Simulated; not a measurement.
Sr2O2: results and run times by method

Sr2O2 has 4 atoms, and is taken here as neutral and with spin multiplicity 3, which need not be its ground state. A run at the CCSD(T)/def2-TZVPP level (142 basis functions) needed 2.3 min, on 4 threads of an Arm Neoverse V2, building on an earlier run. Every run below took under five minutes.

Neighbour distances: Sr–Sr 3.67 Å, Sr–O 2.22 Å. Single points, run with an electronic-structure code. Settings: unrestricted; core potential; started from an earlier run. Each run used 4 threads of an Arm Neoverse V2.

Method      Basis                       Energy (hartree)  Correlation energy (hartree)  Wall time  Notes
LDA         def2-TZVP (128 functions)   −210.72819        –                             1.0 s      no search from other starts
PBE-D4      def2-TZVP (128 functions)   −211.84756        –                             1.9 s      no search from other starts
B97M-V      def2-TZVP (128 functions)   −211.97680        –                             8.5 s      no search from other starts
r²SCAN-D4   def2-TZVP (128 functions)   −211.94732        –                             4.4 s      no search from other starts
LC-ωPBE     def2-TZVP (128 functions)   −211.90544        –                             9.0 s      no search from other starts
PBE0-D4     def2-TZVP (128 functions)   −211.80443        –                             7.0 s
r²SCAN0-D4  def2-TZVP (128 functions)   −211.86365        –                             7.0 s      no search from other starts
B2PLYP      def2-TZVP (128 functions)   −211.73147        –                             5.0 s      2 frozen orbitals; no search from other starts
MP2         def2-TZVP (128 functions)   −211.31608        −0.78778                      1.8 s      2 frozen orbitals; no search from other starts
RPA@PBE     def2-TZVP (128 functions)   −211.70468        −1.25767                      3.2 s      2 frozen orbitals; no search from other starts
CCSD(T)     def2-TZVPP (142 functions)  −211.47370        −0.94167                      2.3 min    2 frozen orbitals; no search from other starts

No ratio to PBE-D4/def2-TZVP is drawn for the higher levels, because of different settings or a start from an earlier run. The T1 diagnostic reaches 0.077, so coupled cluster is less dependable here than usual.

The CCSD(T)/def2-TZVPP run was launched with:
    dft run in.yaml --threads 4 --pin off --events-out ev --progress --plain --max-ram 3916MiB

Times are wall-clock times, each measured once on a shared host, where other jobs can slow it. The program was a development build of December 2026, and later builds may differ in speed. Unless noted, its times include a search for a lower state from other starts. Results belong to these settings; their convergence is not shown here.
